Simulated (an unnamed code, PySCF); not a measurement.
The cost of calculations on C4H8S

C4H8S (SMILES C1CCSC1) has 13 atoms, and is taken here as neutral and with spin multiplicity 1. A run at the CCSD(T)/def2-TZVPP level (278 basis functions) finished in 3.8 min in the unnamed code, on 4 threads of an Arm Neoverse V2.

Neighbour distances: C–S 1.82 Å, C–C 1.52 Å, C–H 1.09 Å. Single points, run with the unnamed code. Hardware for each run: 4 threads of an Arm Neoverse V2.

Method     Basis                       Energy (hartree)  Correlation energy (hartree)  HOMO–LUMO gap (eV)  Dipole (D)  Wall time  Notes
LDA        def2-TZVPP (278 functions)  −552.65251        –                             4.81                –           1.4 s
BLYP-D4    def2-TZVPP (278 functions)  −555.43134        –                             4.87                –           2.3 s
B97M-V     def2-TZVPP (278 functions)  −555.41158        –                             5.53                –           11 s
r²SCAN-D4  def2-TZVPP (278 functions)  −555.38372        –                             5.44                2.14        6.0 s      also forces
BHLYP-D4   def2-TZVPP (278 functions)  −555.41411        –                             8.86                –           3.6 s
HSE06-D4   def2-TZVPP (278 functions)  −555.16854        –                             6.35                –           3.9 s
PBE0-D4    def2-TZVPP (278 functions)  −555.18652        –                             7.12                –           3.5 s
PBE-QIDH   def2-TZVPP (278 functions)  −555.07205        –                             –                   –           7.5 s      9 frozen orbitals
MP2        def2-QZVPP (538 functions)  −554.67131        −0.92193                      –                   –           34 s       9 frozen orbitals
RPA@PBE    def2-TZVPP (278 functions)  −555.12179        −1.44107                      –                   –           7.5 s      9 frozen orbitals
CCSD(T)    def2-TZVPP (278 functions)  −554.68593        −0.95496                      –                   –           3.8 min    9 frozen orbitals

With matching settings and hardware, PBE-QIDH/def2-TZVPP took about 5.2 times as long as LDA/def2-TZVPP, RPA@PBE/def2-TZVPP about 5.2 times and CCSD(T)/def2-TZVPP about 160 times. No ratio to LDA/def2-TZVPP is drawn for r²SCAN-D4/def2-TZVPP or MP2/def2-QZVPP, since the runs differ in settings.

Another geometry was used too. Neighbour distances: C–S 1.83 Å, C–C 1.52 Å, C–H 1.09 Å. Single points, run with PySCF 2.14.0. Settings: 6-31G* (90 functions).

Method   Energy (hartree)  Correlation energy (hartree)  HOMO–LUMO gap (eV)  Dipole (D)  Notes
PBE      −555.01597        –                             5.02                2.23
r²SCAN   −555.28316        –                             5.51                2.32
B3LYP    −555.42972        –                             6.86                2.20
B2PLYP   −555.06408        –                             –                   –           9 frozen orbitals
CCSD(T)  −554.35898        −0.71792                      –                   –           9 frozen orbitals

The CCSD(T)/def2-TZVPP run was launched with:
    dft run in.yaml --threads 4 --pin off --events-out ev --progress --plain --max-ram 10444MiB

Times are wall-clock times, each measured once on a shared host, where other jobs can slow it. The times of the unnamed code are those of a development build of December 2026. Unless noted, its times include a search for a lower state from other starts. Results belong to these settings; their convergence is not shown here.
